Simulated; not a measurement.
Timings for CH3BClLiSi: HF and r²SCAN

CH3BClLiSi has 8 atoms, and is taken here as neutral and with spin multiplicity 1. A run at the r²SCAN-D4/def2-SVP level (88 basis functions) needed 7.2 s, on 1 thread of an AMD EPYC (Zen 3). Every run below took under ten seconds.

Neighbour distances include: Si–Cl 2.07 Å, Si–C 1.89 Å, Li–Cl 2.56 Å, Li–Si 2.52 Å. Single points, run with an electronic-structure code. Each run used 1 thread of an AMD EPYC (Zen 3).

Method     Basis                    Energy (hartree)  Wall time  Notes
r²SCAN-D4  def2-SVP (88 functions)  −821.48232        7.2 s      no search from other starts
HF         STO-3G (36 functions)    −810.98794        1.1 s

No ratio is drawn from the two times, since the runs differ in settings.

The r²SCAN-D4/def2-SVP run was launched with:
    dft run input.yaml --threads 1 --pin off --max-ram 2610MiB --events-out events.jsonl --progress --plain --runs-dir runs

Each time is the wall time of a single run on a host shared with other jobs, which makes it rough. The times of the program are those of a development build of December 2026. Unless noted, its times include a search for a lower state from other starts. Results belong to these settings; their convergence is not shown here.
